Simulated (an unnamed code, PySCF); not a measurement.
# How long does CCSD(T) take for C4H12SSi?

C4H12SSi (SMILES CCC[SiH2]SC) has 18 atoms, and is taken here as neutral and with spin multiplicity 1. A run at the CCSD(T)/def2-SVP level (152 basis functions) took 31 s in the unnamed code, on 4 threads of an Arm Neoverse V1.

Neighbour distances include: Si–S 2.16 Å, C–S 1.84 Å, Si–C 1.90 Å, C–C 1.53 to 1.54 Å. Single points, computed with the unnamed code. Each one ran with 4 threads of an Arm Neoverse V1.

| Method | Basis | Energy (hartree) | Correlation energy (hartree) | Wall time | Notes |
| --- | --- | --- | --- | --- | --- |
| MP2 | def2-TZVPP (376 functions) | −846.04658 | −1.01520 | 12 s | 14 frozen orbitals |
| CCSD(T) | def2-SVP (152 functions) | −845.55032 | −0.93126 | 31 s | 14 frozen orbitals |

No ratio is drawn from the two times, since the runs differ in settings.

Another geometry was used too. Neighbour distances include: Si–S 2.16 Å, C–S 1.82 Å, Si–C 1.90 Å, C–C 1.52 to 1.53 Å. NMR calculation, run with PySCF 2.14.0 (with in-house routines). Settings: pcSseg-1 (176 functions); density fitting; PBE0. Result: mean C shielding 166.2 ppm, mean H shielding 29.79 ppm, HOMO–LUMO gap 7.17 eV.

Another geometry was used too. Neighbour distances include: Si–S 2.15 Å, C–S 1.82 Å, Si–C 1.91 Å, C–C 1.52 to 1.53 Å. Single point, computed with the unnamed code. Settings: def2-SVP (152 functions); no search from other starts. r²SCAN-D4 took 2.2 s on 4 threads of an Arm Neoverse V1. Result: energy −846.87395 hartree.

The CCSD(T)/def2-SVP run was launched with `dft run input.yaml --threads 4 --pin off --max-ram 7830MiB --events-out events.jsonl --progress --plain --runs-dir runs`.

Each time is the wall time of a single run on a host shared with other jobs, which makes it rough. The times of the unnamed code are those of a development build of December 2026. Unless noted, its times include a search for a lower state from other starts. Results belong to these settings; their convergence is not shown here.
